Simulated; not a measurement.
# AsH3SO: results and run times by method

AsH3SO (SMILES SO[AsH2]) has 6 atoms, and is taken here as neutral and with spin multiplicity 1. A geometry optimisation at the B3LYP/def2-TZVP level (134 basis functions) finished in 18 s, on 2 threads of an Intel Xeon Platinum 8488C (Sapphire Rapids). Every run below took under a minute.

Neighbour distances at the start: As–O 1.85 Å, S–O 1.66 Å, As–H 1.49 to 1.50 Å, S–H 1.35 Å. Geometry optimisations, computed with an electronic-structure code.

| Method | Basis | Energy (hartree) | Dipole (D) | Wall time | Hardware |
| --- | --- | --- | --- | --- | --- |
| B3LYP | def2-TZVP (134 functions) | −2711.16502 | 1.58 | 18 s | 2 threads, Intel Xeon Platinum 8488C (Sapphire Rapids) |
| PBE0-D4 | def2-SVP (79 functions) | −2710.09376 | 1.50 | 36 s | 1 thread, Intel Xeon Platinum 8488C (Sapphire Rapids) |

No cost ratio is given, since the runs differ in hardware and settings.

The B3LYP/def2-TZVP run was launched with `dft run input.yaml --threads 2 --pin off --max-ram 3072MiB --backend cpu --events-out ev --progress --plain --runs-dir out`.

Each time is the wall time of a single run on a shared host, where other jobs can slow it. The program was a development build of December 2026, and later builds may differ in speed. Unless noted, its times include a search for a lower state from other starts. Results belong to these settings; their convergence is not shown here.
